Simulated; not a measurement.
# Timings for C3H8ClGaSi2: LDA and CAM-B3LYP

C3H8ClGaSi2 has 15 atoms, and is taken here as neutral and with spin multiplicity 3, which need not be its ground state. A run at the CAM-B3LYP-D3(BJ)/x2c-TZVPPall level (379 basis functions) took 8.0 s, on one NVIDIA H100 GPU and 2 threads of an AMD EPYC 7R13 (Zen 3). Every run below took under a minute.

Neighbour distances include: Ga–Cl 2.13 Å, Ga–C 1.97 to 2.32 Å, Si–Si 2.34 Å, Si–C 1.85 Å. Single points with forces, computed with an electronic-structure code. Settings: unrestricted.

| Method | Basis | Energy (hartree) | Dipole (D) | Wall time | Hardware | Notes |
| --- | --- | --- | --- | --- | --- | --- |
| LDA | aug-cc-pVDZ (258 functions) | −3075.04315 | 2.67 | 13 s | 2 threads, AMD EPYC 7R13 (Zen 3) | no search from other starts |
| CAM-B3LYP-D3(BJ) | x2c-TZVPPall (379 functions) | −3104.90607 | 2.17 | 8.0 s | 1 × NVIDIA H100 + 2 threads, AMD EPYC 7R13 (Zen 3) | density fitting |

No ratio is drawn from the two times, since the runs differ in hardware and settings.

The CAM-B3LYP-D3(BJ)/x2c-TZVPPall run was launched with `dft run in.yaml --threads 2 --pin off --events-out ev --progress --plain --max-ram 22528MiB --backend cuda --devices 0, --max-vram 18GiB`.

Times are wall-clock times, each measured once on a host shared with other jobs, which makes it rough. Other jobs may have used the GPU too. The program was a development build of December 2026, and later builds may differ in speed. Unless noted, its times include a search for a lower state from other starts. The results hold for the settings shown, and need not be converged.
